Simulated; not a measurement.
# The cost of calculations on K5Pb24

The system is a periodic cell of composition K5Pb24. A relaxation of cell and atoms at the r²SCAN level (29 atoms, 4×4×4 k mesh) took 11 min, on 4 threads of an Arm Neoverse V1.

Starting cell: 29 atoms, space group I-43m, edges of 10.787 Å, angles of 109.5°, 33.32 Å³ per atom. Relaxations of cell and atoms, computed with an electronic-structure code. Settings: a 4×4×4 k mesh; no spin polarisation.
- PBE (plane waves to 420 eV with PAW): 1.7 min on 4 threads of an AMD EPYC 9R45 (Zen 5); relaxed volume 34.26 Å³/atom, no gap
- r²SCAN (plane waves to 500 eV with PAW): 11 min on 4 threads of an Arm Neoverse V1; relaxed volume 33.30 Å³/atom, no gap

No ratio is drawn from the two times, since the runs differ in hardware and settings.

The r²SCAN run was launched with `dft run input.yaml --threads 4 --pin off --max-ram 8192MiB --backend cpu --events-out ev --progress --plain --runs-dir out`.

Each time is the wall time of a single run on a shared host, where other jobs can slow it. The times of the program are those of a development build of December 2026. The results hold for the settings shown, and need not be converged.
